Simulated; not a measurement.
# CH8N3OTa: results and run times by method

CH8N3OTa has 14 atoms, and is taken here as neutral and with spin multiplicity 3, which need not be its ground state. A run at the CCSD(T)/def2-SVP level (142 basis functions) took 6.8 min, on 2 threads of an Arm Neoverse V2.

Neighbour distances include: Ta–O 1.91 Å, Ta–N 1.99 to 2.01 Å, C–O 1.38 Å, N–H 1.02 to 1.03 Å. Single points, run with an electronic-structure code. Settings: unrestricted; core potential. Hardware for each run: 2 threads of an Arm Neoverse V2.

| Method | Basis | Energy (hartree) | Correlation energy (hartree) | Wall time | Notes |
| --- | --- | --- | --- | --- | --- |
| MP2 | def2-TZVPP (323 functions) | −338.72557 | −1.40119 | 47 s | 5 frozen orbitals |
| CCSD(T) | def2-SVP (142 functions) | −338.12102 | −1.15851 | 6.8 min | 5 frozen orbitals |

No ratio is drawn from the two times, since the runs differ in settings.

Another geometry was used too. Neighbour distances include: Ta–O 1.91 Å, Ta–N 1.77 to 2.00 Å, C–O 1.39 Å, N–H 1.01 to 1.02 Å. Single point, run with an electronic-structure code. Settings: def2-SVPD (202 functions); unrestricted; core potential. PBE0 took 52 s on 2 threads of an Arm Neoverse V2. Result: energy −338.86152 hartree.

The CCSD(T)/def2-SVP run was launched with `dft run input.yaml --threads 2 --pin off --max-ram 6090MiB --events-out events.jsonl --progress --plain --runs-dir runs`.

Each time is the wall time of a single run on a host shared with other jobs, which makes it rough. The program was a development build of December 2026, and later builds may differ in speed. Unless noted, its times include a search for a lower state from other starts. Results belong to these settings; their convergence is not shown here.
